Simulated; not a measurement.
# How long does MP2 take for C3H9Cl3OSiSn?

C3H9Cl3OSiSn has 18 atoms, and is taken here as neutral and with spin multiplicity 1. A run at the MP2/def2-SVP level (199 basis functions) needed 4.9 s, on 4 threads of an Arm Neoverse V2, building on an earlier run.

Neighbour distances include: Sn–Cl 2.33 to 2.34 Å, Sn–O 1.94 Å, Si–O 1.70 Å, Si–C 1.87 Å. Single points, computed with an electronic-structure code. Settings: no search from other starts. Hardware for each run: 4 threads of an Arm Neoverse V2.

| Method | Basis | Energy (hartree) | Correlation energy (hartree) | HOMO–LUMO gap (eV) | Wall time | Notes |
| --- | --- | --- | --- | --- | --- | --- |
| PBE-D4 | def2-TZVP (376 functions) | −2078.78784 | – | 3.16 | 7.0 s | core potential; started from an earlier run |
| revPBE-D4 | def2-TZVP (376 functions) | −2079.44918 | – | 3.22 | 7.0 s | core potential; started from an earlier run |
| r²SCAN-D4 | def2-TZVP (376 functions) | −2079.60230 | – | 3.63 | 15 s | core potential; started from an earlier run |
| HF | STO-3G (92 functions) | −7804.29799 | – | 14.38 | 0.95 s |  |
| PBE0-D4 | def2-TZVP (376 functions) | −2078.95637 | – | 5.42 | 17 s | core potential; started from an earlier run |
| MP2 | def2-SVP (199 functions) | −2075.27190 | −1.21441 | – | 4.9 s | 28 frozen orbitals; core potential; started from an earlier run |

No ratio to PBE-D4/def2-TZVP is drawn for r²SCAN-D4/def2-TZVP, PBE0-D4/def2-TZVP or MP2/def2-SVP, because of different settings or a start from an earlier run.

The MP2/def2-SVP run was launched with `dft run in.yaml --threads 4 --pin off --events-out ev --progress --plain --max-ram 6963MiB`.

Times are wall-clock times, each measured once on a shared host, where other jobs can slow it. The program was a development build of December 2026, and later builds may differ in speed. The results hold for the settings shown, and need not be converged.
